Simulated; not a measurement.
# What PBE and PBE0 cost for Ga6P4F6

Ga6P4F6 has 16 atoms, and is taken here as neutral and with spin multiplicity 3, which need not be its ground state. A run at the PBE0-D4/def2-TZVP level (622 basis functions) took 12 s, on one NVIDIA H100 GPU and 2 threads of an AMD EPYC 7R13 (Zen 3).

Neighbour distances include: Ga–Ga 2.47 Å, Ga–P 2.32 to 2.75 Å, Ga–F 1.77 to 2.06 Å, P–P 2.27 to 2.29 Å. No bond of normal length joins Ga5P4F5 and GaF, which come within 2.29 Å. Single points, run with an electronic-structure code. Settings: def2-TZVP (622 functions); unrestricted; no search from other starts; density fitting. Each run used one NVIDIA H100 GPU and 2 threads of an AMD EPYC 7R13 (Zen 3).
- PBE-D4 (started from an earlier run): 9.5 s; energy −13511.48404 hartree
- PBE0-D4: 12 s; energy −13511.76639 hartree

No cost ratio is given, since the runs differ in settings.

The PBE0-D4 run was launched with `dft run in.yaml --threads 2 --pin off --events-out ev --progress --plain --max-ram 32768MiB --backend cuda --devices 0, --max-vram 18GiB`.

Times are wall-clock times, each measured once on a shared host, where other jobs can slow it. Other jobs may have used the GPU too. The times of the program are those of a development build of December 2026. The results hold for the settings shown, and need not be converged.
